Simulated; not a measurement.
# What PBE and CCSD(T) cost for C4H12Cl3GaSi

C4H12Cl3GaSi has 21 atoms, and is taken here as neutral and with spin multiplicity 1. A run at the CCSD(T)/def2-TZVPP level (508 basis functions) took 41 s, on one NVIDIA H100 GPU and 11 threads of an AMD EPYC 7R13 (Zen 3). Every run below took under a minute.

Neighbour distances include: Ga–Cl 2.16 to 2.60 Å, Ga–C 1.95 Å, Si–Cl 2.14 Å, Si–C 1.85 to 1.86 Å. The geometry need not be a minimum. Single points, computed with an electronic-structure code.

| Method | Basis | Energy (hartree) | Correlation energy (hartree) | HOMO–LUMO gap (eV) | Wall time | Hardware | Notes |
| --- | --- | --- | --- | --- | --- | --- | --- |
| LDA | def2-TZVPP (508 functions) | −3744.76402 | – | – | 1.8 s | 1 × NVIDIA H100 + 11 threads, AMD EPYC 7R13 (Zen 3) |  |
| PBE-D4 | def2-TZVPP (508 functions) | −3753.72178 | – | – | 1.8 s | 1 × NVIDIA H100 + 11 threads, AMD EPYC 7R13 (Zen 3) |  |
| B97M-V | def2-TZVPP (508 functions) | −3754.15737 | – | – | 2.5 s | 1 × NVIDIA H100 + 11 threads, AMD EPYC 7R13 (Zen 3) |  |
| r²SCAN-D4 | def2-TZVPP (508 functions) | −3754.72868 | – | – | 2.1 s | 1 × NVIDIA H100 + 11 threads, AMD EPYC 7R13 (Zen 3) |  |
| HF | STO-3G (86 functions) | −3707.13923 | – | – | 0.50 s | 11 threads, AMD EPYC 7R13 (Zen 3) |  |
| B3LYP-D4 | def2-TZVPP (508 functions) | −3755.10542 | – | – | 2.3 s | 1 × NVIDIA H100 + 11 threads, AMD EPYC 7R13 (Zen 3) |  |
| PBE0-D4 | def2-TZVPP (508 functions) | −3753.93771 | – | 7.98 | 2.0 s | 1 × NVIDIA H100 + 11 threads, AMD EPYC 7R13 (Zen 3) |  |
| ωB97M-V | def2-TZVPP (508 functions) | −3754.65733 | – | – | 2.9 s | 1 × NVIDIA H100 + 11 threads, AMD EPYC 7R13 (Zen 3) |  |
| B2PLYP | def2-TZVPP (508 functions) | −3753.91083 | – | – | 2.8 s | 1 × NVIDIA H100 + 11 threads, AMD EPYC 7R13 (Zen 3) | 33 frozen orbitals |
| MP2 | def2-QZVPP (957 functions) | −3751.58037 | −2.00050 | – | 7.5 s | 1 × NVIDIA H100 + 11 threads, AMD EPYC 7R13 (Zen 3) | 33 frozen orbitals |
| RPA@PBE | def2-TZVPP (508 functions) | −3752.08543 | −2.71803 | – | 3.5 s | 1 × NVIDIA H100 + 11 threads, AMD EPYC 7R13 (Zen 3) | 33 frozen orbitals |
| CCSD(T) | def2-TZVPP (508 functions) | −3751.29692 | −1.81120 | – | 41 s | 1 × NVIDIA H100 + 11 threads, AMD EPYC 7R13 (Zen 3) | 33 frozen orbitals |

No ratio to PBE-D4/def2-TZVPP is drawn for the higher levels, because of different settings or a GPU on a shared host.

The CCSD(T)/def2-TZVPP run was launched with `dft run in.yaml --threads 11 --pin off --events-out ev --progress --plain --max-ram 120832MiB --backend cuda --devices 0, --max-vram 75GiB`.

Each time is the wall time of a single run on a host shared with other jobs, which makes it rough. The program was a development build of December 2026, and later builds may differ in speed. Unless noted, its times include a search for a lower state from other starts. Results belong to these settings; their convergence is not shown here.
